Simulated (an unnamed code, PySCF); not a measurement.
# C5H9FSi at 4 levels of theory: results, times and hardware

C5H9FSi (SMILES CC#C[SiH](F)CC) has 16 atoms, and is taken here as neutral and with spin multiplicity 1. A run at the CCSD(T)/def2-SVP level (147 basis functions) needed 29 s in the unnamed code, on 4 threads of an Arm Neoverse V2.

Neighbour distances include: Si–F 1.64 Å, Si–C 1.83 to 1.87 Å, C–C 1.22 to 1.54 Å, Si–H 1.49 Å. Single points, computed with the unnamed code. Each one ran with 4 threads of an Arm Neoverse V2.

| Method | Basis | Energy (hartree) | Correlation energy (hartree) | Wall time | Notes |
| --- | --- | --- | --- | --- | --- |
| MP2 | def2-TZVPP (354 functions) | −584.31463 | −1.19303 | 11 s | 11 frozen orbitals |
| CCSD(T) | def2-SVP (147 functions) | −583.72559 | −1.05406 | 29 s | 11 frozen orbitals |

No cost ratio is given, since the runs differ in settings.

Another geometry was used too. Neighbour distances include: Si–F 1.62 Å, Si–C 1.84 to 1.90 Å, C–C 1.21 to 1.53 Å, Si–H 1.46 Å. NMR calculation with field gradients, run with PySCF 2.14.0 (with in-house routines). Settings: pcSseg-1 (171 functions); density fitting; PBE0. Result: mean C shielding 141.9 ppm, mean H shielding 29.85 ppm, HOMO–LUMO gap 7.69 eV.

Neighbour distances include: Si–F 1.62 Å, Si–C 1.84 to 1.90 Å, C–C 1.21 to 1.53 Å, Si–H 1.46 Å. Single point, run with the unnamed code. Settings: def2-SVP (147 functions); no search from other starts. r²SCAN-D4 took 1.7 s on 4 threads of an Arm Neoverse V2. Result: energy −584.80055 hartree.

The CCSD(T)/def2-SVP run was launched with `dft run input.yaml --threads 4 --pin off --max-ram 7830MiB --events-out events.jsonl --progress --plain --runs-dir runs`.

Times are wall-clock times, each measured once on a host shared with other jobs, which makes it rough. The times of the unnamed code are those of a development build of December 2026. Unless noted, its times include a search for a lower state from other starts. The results hold for the settings shown, and need not be converged.
